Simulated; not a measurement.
# What PBE and CCSD(T) cost for C3H10AsCu

C3H10AsCu has 15 atoms, and is taken here with a charge of +1 and with spin multiplicity 2. A run at the CCSD(T)/def2-SVP level (155 basis functions) took 1.9 min, on 4 threads of an Intel Xeon at 2.6 GHz, building on an earlier run.

Neighbour distances: Cu–As 2.31 Å, C–As 1.96 to 1.97 Å, Cu–H 1.52 Å, C–H 1.11 Å. Single points, computed with an electronic-structure code. Settings: unrestricted; no search from other starts. Each one ran with 4 threads of an Intel Xeon at 2.6 GHz.
- PBE-D4 (def2-TZVP, 246 functions; started from an earlier run): 4.5 s; energy −3995.76095 hartree
- PBE0-D4 (def2-TZVP, 246 functions): 10 s; energy −3995.84533 hartree
- B2PLYP (def2-TZVP, 246 functions; 21 frozen orbitals; started from an earlier run): 17 s; energy −3995.68585 hartree
- CCSD(T) (def2-SVP, 155 functions; 21 frozen orbitals; started from an earlier run): 1.9 min; energy −3992.74162 hartree, correlation energy −1.01084 hartree

No ratio to PBE-D4/def2-TZVP is drawn for PBE0-D4/def2-TZVP, B2PLYP/def2-TZVP or CCSD(T)/def2-SVP, because of different settings or a start from an earlier run. The T1 diagnostic reaches 0.068, so coupled cluster is less dependable here than usual.

The CCSD(T)/def2-SVP run was launched with `dft run in.yaml --threads 4 --pin off --events-out ev --progress --plain --max-ram 4787MiB`.

Each time is the wall time of a single run on a host shared with other jobs, which makes it rough. The program was a development build of December 2026, and later builds may differ in speed. The results hold for the settings shown, and need not be converged.
